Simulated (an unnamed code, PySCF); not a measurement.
# How long does CCSD(T) take for C3H7AlClN?

C3H7AlClN (SMILES CCC#[N+][AlH2-][Cl]) has 13 atoms, and is taken here as neutral and with spin multiplicity 1. A run at the CCSD(T)/def2-SVP level (127 basis functions) finished in 25 s in the unnamed code, on 2 threads of an Intel Xeon at 2.7 GHz.

Neighbour distances include: Al–Cl 2.15 Å, Al–N 2.02 Å, C–N 1.15 Å, C–C 1.45 to 1.53 Å. NMR calculations, run with PySCF 2.14.0 (with in-house routines). Settings: pcSseg-1 (151 functions); density fitting.

| Method | Mean C shielding (ppm) | Mean H shielding (ppm) | HOMO–LUMO gap (eV) |
| --- | --- | --- | --- |
| BP86 | 129.1 | 28.71 | 3.80 |
| PBE | 129.5 | 28.64 | 3.78 |
| B3LYP | 128.4 | 28.90 | 5.60 |
| PBE0 | 133.4 | 28.76 | 6.07 |

At the same numerical settings on the same kind of machine, B3LYP took about as long as PBE. No ratio to PBE is drawn for PBE0, since the runs differ in hardware.

Another geometry was used too. Neighbour distances include: Al–Cl 2.16 Å, Al–N 2.04 Å, C–N 1.15 Å, C–C 1.46 to 1.54 Å. Single points, run with the unnamed code. Hardware for each run: 2 threads of an Intel Xeon at 2.7 GHz.

| Method | Basis | Energy (hartree) | Correlation energy (hartree) | Wall time | Notes |
| --- | --- | --- | --- | --- | --- |
| MP2 | def2-TZVPP (306 functions) | −874.68565 | −0.96374 | 17 s | 14 frozen orbitals |
| CCSD(T) | def2-SVP (127 functions) | −874.14059 | −0.85426 | 25 s | 14 frozen orbitals |

No cost ratio is given, since the runs differ in settings.

Another geometry was used too. Neighbour distances include: Al–Cl 2.05 Å, Al–N 2.01 Å, C–N 1.15 Å, C–C 1.43 to 1.53 Å. Single point, computed with the unnamed code. Settings: def2-SVP (127 functions); no search from other starts. r²SCAN-D4 took 3.6 s on 2 threads of an Intel Xeon at 2.7 GHz. Result: energy −875.46616 hartree.

The CCSD(T)/def2-SVP run was launched with `dft run input.yaml --threads 2 --pin off --max-ram 4350MiB --events-out events.jsonl --progress --plain --runs-dir runs`.

Each time is the wall time of a single run on a host shared with other jobs, which makes it rough. The unnamed code was a development build of December 2026, and later builds may differ in speed. Unless noted, its times include a search for a lower state from other starts. The results hold for the settings shown, and need not be converged.
